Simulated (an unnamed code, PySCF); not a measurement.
# What CCSD(T) cost for C6H6O

C6H6O (SMILES O=C1C=CC=CC1) has 13 atoms, and is taken here as neutral and with spin multiplicity 1. A run at the CCSD(T)/def2-TZVPP level (301 basis functions) took 11 s in the unnamed code, on one NVIDIA H100 GPU and 2 threads of an AMD EPYC 7R13 (Zen 3).

Neighbour distances: C–O 1.21 Å, C–C 1.34 to 1.52 Å, C–H 1.08 to 1.10 Å. Single points, computed with the unnamed code. Hardware for each run: one NVIDIA H100 GPU and 2 threads of an AMD EPYC 7R13 (Zen 3).

| Method | Basis | Energy (hartree) | Correlation energy (hartree) | HOMO–LUMO gap (eV) | Dipole (D) | Wall time | Notes |
| --- | --- | --- | --- | --- | --- | --- | --- |
| LDA | def2-TZVPP (301 functions) | −304.87955 | – | 2.44 | – | 6.0 s |  |
| revPBE-D4 | def2-TZVPP (301 functions) | −307.51276 | – | 2.53 | – | 4.0 s |  |
| B97M-V | def2-TZVPP (301 functions) | −307.55106 | – | 3.17 | – | 4.8 s |  |
| r²SCAN-D4 | def2-TZVPP (301 functions) | −307.38820 | – | 2.91 | 3.64 | 5.0 s | also forces |
| HSE06-D4 | def2-TZVPP (301 functions) | −307.19033 | – | 4.14 | – | 7.5 s |  |
| PBE0-D4 | def2-TZVPP (301 functions) | −307.20761 | – | 4.91 | – | 6.5 s |  |
| r²SCANh-D4 | def2-TZVPP (301 functions) | −307.37187 | – | 3.86 | – | 9.0 s |  |
| B2PLYP | def2-TZVPP (301 functions) | −307.30301 | – | – | – | 8.5 s | 7 frozen orbitals |
| MP2 | def2-QZVPP (579 functions) | −306.91453 | −1.24813 | – | – | 7.5 s | 7 frozen orbitals |
| RPA@PBE | def2-TZVPP (301 functions) | −307.44274 | −1.86121 | – | – | 3.9 s | 7 frozen orbitals |
| CCSD(T) | def2-TZVPP (301 functions) | −306.91384 | −1.26061 | – | – | 11 s | 7 frozen orbitals |

No ratio to LDA/def2-TZVPP is drawn for the higher levels, because of different settings or a GPU on a shared host.

Another geometry was used too. Neighbour distances: C–O 1.22 Å, C–C 1.34 to 1.52 Å, C–H 1.08 to 1.10 Å. Single points, run with PySCF 2.14.0. Settings: 6-31G* (110 functions). Each run used 1 thread of an Intel Xeon at 2.7 GHz.

| Method | Energy (hartree) | Correlation energy (hartree) | HOMO–LUMO gap (eV) | Dipole (D) | Notes |
| --- | --- | --- | --- | --- | --- |
| PBE | −307.04999 | – | 2.45 | 3.34 |  |
| r²SCAN | −307.25535 | – | 2.88 | 3.54 |  |
| B3LYP | −307.43373 | – | 4.52 | 3.52 |  |
| B2PLYP | −307.10011 | – | – | – | 7 frozen orbitals |
| CCSD(T) | −306.53432 | −0.99937 | – | – | 7 frozen orbitals |

The CCSD(T)/def2-TZVPP run was launched with `dft run in.yaml --threads 2 --pin off --events-out ev --progress --plain --max-ram 32768MiB --backend cuda --devices 0, --max-vram 18GiB`.

Times are wall-clock times, each measured once on a shared host, where other jobs can slow it. Other jobs may have used the GPU too. The unnamed code was a development build of December 2026, and later builds may differ in speed. Unless noted, its times include a search for a lower state from other starts. The results hold for the settings shown, and need not be converged.
